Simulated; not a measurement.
# C2H6MgO2 at 3 levels of theory: results, times and hardware

C2H6MgO2 has 11 atoms, and is taken here with a charge of +1 and with spin multiplicity 2. A run at the PBE0-D4/def2-TZVP level (192 basis functions) finished in 9.0 s, on 4 threads of an Arm Neoverse V1, building on an earlier run.

Neighbour distances: Mg–O 1.77 Å, C–O 1.38 Å, C–H 1.11 Å. Single points, run with an electronic-structure code. Settings: def2-TZVP (192 functions); unrestricted; no search from other starts; started from an earlier run. Each one ran with 4 threads of an Arm Neoverse V1.

| Method | Energy (hartree) | Wall time |
| --- | --- | --- |
| PBE-D4 | −429.79575 | 8.5 s |
| r²SCAN-D4 | −430.03443 | 27 s |
| PBE0-D4 | −429.80541 | 9.0 s |

No ratio to PBE-D4 is drawn for r²SCAN-D4 or PBE0-D4, because of a start from an earlier run.

The PBE0-D4 run was launched with `dft run in.yaml --threads 4 --pin off --events-out ev --progress --plain --max-ram 3916MiB`.

Times are wall-clock times, each measured once on a shared host, where other jobs can slow it. The program was a development build of December 2026, and later builds may differ in speed. Results belong to these settings; their convergence is not shown here.
